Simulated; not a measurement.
# C2H16NiO6S: results and run times by method

C2H16NiO6S has 26 atoms, and is taken here with a charge of +2 and with spin multiplicity 1. A run at the MP2/def2-SVP level (241 basis functions) needed 16 s, on 4 threads of an Arm Neoverse V1, building on an earlier run. Every run below took under a minute.

Neighbour distances include: Ni–O 1.85 to 1.90 Å, S–O 1.61 Å, C–S 1.80 Å, O–H 0.98 to 1.05 Å. No bond of normal length joins C2H12NiO4S, H2O and H2O, which come within 1.46 Å. Single points, run with an electronic-structure code. Settings: no search from other starts; started from an earlier run. Each one ran with 4 threads of an Arm Neoverse V1.

| Method | Basis | Energy (hartree) | Correlation energy (hartree) | HOMO–LUMO gap (eV) | Wall time | Notes |
| --- | --- | --- | --- | --- | --- | --- |
| BLYP-D4 | def2-TZVP (426 functions) | −2443.49171 | – | 1.17 | 14 s |  |
| PBE-D4 | def2-TZVP (426 functions) | −2442.51411 | – | 1.09 | 13 s |  |
| r²SCAN-D4 | def2-TZVP (426 functions) | −2443.18906 | – | 1.55 | 23 s |  |
| B3LYP-D4 | def2-TZVP (426 functions) | −2443.58974 | – | 4.42 | 30 s |  |
| PBE0-D4 | def2-TZVP (426 functions) | −2442.53712 | – | 5.16 | 31 s |  |
| MP2 | def2-SVP (241 functions) | −2439.36771 | −1.98475 | – | 16 s | 18 frozen orbitals |

No ratio to PBE-D4/def2-TZVP is drawn for the higher levels, because of different settings or a start from an earlier run.

The MP2/def2-SVP run was launched with `dft run in.yaml --threads 4 --pin off --events-out ev --progress --plain --max-ram 9574MiB`.

Times are wall-clock times, each measured once on a host shared with other jobs, which makes it rough. The program was a development build of December 2026, and later builds may differ in speed. Results belong to these settings; their convergence is not shown here.
